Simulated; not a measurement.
# The cost of calculations on CH3OSi

CH3OSi has 6 atoms, and is taken here as neutral and with spin multiplicity 2. A run at the CCSD(T)/def2-TZVPP level (146 basis functions) took 64 s, on 2 threads of an Arm Neoverse V1.

Neighbour distances: Si–O 1.51 Å, C–H 1.08 Å. No bond of normal length joins CH3 and SiO, which come within 2.42 Å. Single points, computed with an electronic-structure code. Settings: def2-TZVPP (146 functions); unrestricted. Each run used 2 threads of an Arm Neoverse V1.
- PBE-D4: 2.2 s; energy −404.33739 hartree
- r²SCAN-D4: 6.0 s; energy −404.52974 hartree
- B3LYP-D4: 3.1 s; energy −404.65134 hartree
- PBE0-D4: 3.4 s; energy −404.36218 hartree
- ωB97M-V: 9.5 s; energy −404.55774 hartree
- CCSD(T) (7 frozen orbitals): 64 s; energy −403.96008 hartree, correlation energy −0.53866 hartree

No ratio to PBE-D4 is drawn for the higher levels, because of different settings or searches for a lower state.

The CCSD(T) run was launched with `dft run in.yaml --threads 2 --pin off --events-out ev --progress --plain --max-ram 4352MiB`.

Times are wall-clock times, each measured once on a host shared with other jobs, which makes it rough. The times of the program are those of a development build of December 2026. Unless noted, its times include a search for a lower state from other starts. The results hold for the settings shown, and need not be converged.
